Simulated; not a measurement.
# Timings for TiOs: PBE and r²SCAN

The system is a crystal of composition TiOs. A run at the r²SCAN level (2 atoms, 18×18×10 k mesh) needed 11 s, on 1 thread of an AMD EPYC 9R45 (Zen 5). Every run below took under a minute.

Cell: 2 atoms, space group Cmmm, edges of 2.775, 2.775 and 4.214 Å, angles of 90°, 90° and 112.8°, 14.96 Å³ per atom. Single points with forces and stress, run with an electronic-structure code. Settings: an 18×18×10 k mesh; no spin polarisation. Hardware for each run: 1 thread of an AMD EPYC 9R45 (Zen 5).
- PBE (plane waves to 420 eV with PAW; also bands on a path, DOS, Bader charges, populations and fields on a grid): 22 s; no gap, pressure 0.0 GPa
- r²SCAN (plane waves to 500 eV with PAW): 11 s; no gap, pressure −3.7 GPa

No ratio is drawn from the two times, since the runs differ in settings.

The r²SCAN run was launched with `dft run input.yaml --threads 1 --pin off --max-ram 2560MiB --backend cpu --events-out ev --progress --plain --runs-dir out`.

Each time is the wall time of a single run on a shared host, where other jobs can slow it. The times of the program are those of a development build of December 2026. Results belong to these settings; their convergence is not shown here.
